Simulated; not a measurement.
C2H6ClMoNO at 2 levels of theory: results, times and hardware

C2H6ClMoNO has 12 atoms, and is taken here with a charge of +1 and with spin multiplicity 2. A run at the PBE0/def2-SVPD level (192 basis functions) took 27 s, on 2 threads of an Arm Neoverse V2. Every run below took under a minute.

Neighbour distances include: Mo–Cl 2.29 Å, Mo–O 1.67 Å, Mo–N 1.71 Å, Mo–C 2.10 Å. Single point, run with an electronic-structure code. Settings: def2-SVPD (192 functions); unrestricted; core potential. PBE0 took 27 s on 2 threads of an Arm Neoverse V2. Result: energy −737.26684 hartree.

Another geometry was used too. Neighbour distances include: Mo–Cl 2.28 Å, Mo–O 1.67 Å, Mo–N 1.72 Å, Mo–C 2.10 Å. Single point, run with an electronic-structure code. Settings: def2-SVPD (192 functions); unrestricted; core potential. ωB97X took 50 s on 4 threads of an Arm Neoverse V2. Result: energy −737.58528 hartree.

The PBE0 run was launched with:
    dft run input.yaml --threads 2 --pin off --max-ram 6090MiB --events-out events.jsonl --progress --plain --runs-dir runs

Each time is the wall time of a single run on a host shared with other jobs, which makes it rough. The program was a development build of December 2026, and later builds may differ in speed. Unless noted, its times include a search for a lower state from other starts. The results hold for the settings shown, and need not be converged.
